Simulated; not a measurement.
# Timings for CH3GeMg: r²SCAN, CCSD(T) and more

CH3GeMg (SMILES [CH3][Ge][Mg]) has 6 atoms, and is taken here as neutral and with spin multiplicity 2. A run at the CCSD(T)/def2-SVP level (79 basis functions) needed 33 s, on 1 thread of an Arm Neoverse V1.

Neighbour distances: Mg–Ge 2.66 Å, Ge–C 2.04 Å, C–H 1.11 Å. Single points, computed with an electronic-structure code. Settings: unrestricted. Each run used 1 thread of an Arm Neoverse V1.
- PBE0 (def2-TZVPD, 153 functions; also forces): 20 s; energy −2316.54174 hartree, dipole 2.67 D
- MP2 (def2-TZVPP, 153 functions; 11 frozen orbitals): 36 s; energy −2315.14911 hartree, correlation energy −0.57709 hartree
- CCSD(T) (def2-SVP, 79 functions; 11 frozen orbitals): 33 s; energy −2314.60333 hartree, correlation energy −0.41109 hartree

No ratio to PBE0/def2-TZVPD is drawn for MP2/def2-TZVPP or CCSD(T)/def2-SVP, since the runs differ in settings. ⟨S²⟩ of the unrestricted determinant reaches 1.49, against 0.75 for a pure spin state.

Another geometry was used too. Neighbour distances: Mg–Ge 2.40 Å, Ge–C 2.06 Å, C–H 1.09 to 1.10 Å. Single point, computed with an electronic-structure code. Settings: def2-SVP (79 functions); unrestricted; no search from other starts. r²SCAN-D4 took 8.1 s on 1 thread of an Arm Neoverse V1. Result: energy −2316.51534 hartree.

⟨S²⟩ of the unrestricted determinant reaches 0.98, against 0.75 for a pure spin state.

The CCSD(T)/def2-SVP run was launched with `dft run input.yaml --threads 1 --pin off --max-ram 2610MiB --events-out events.jsonl --progress --plain --runs-dir runs`.

Times are wall-clock times, each measured once on a shared host, where other jobs can slow it. The program was a development build of December 2026, and later builds may differ in speed. Unless noted, its times include a search for a lower state from other starts. The results hold for the settings shown, and need not be converged.
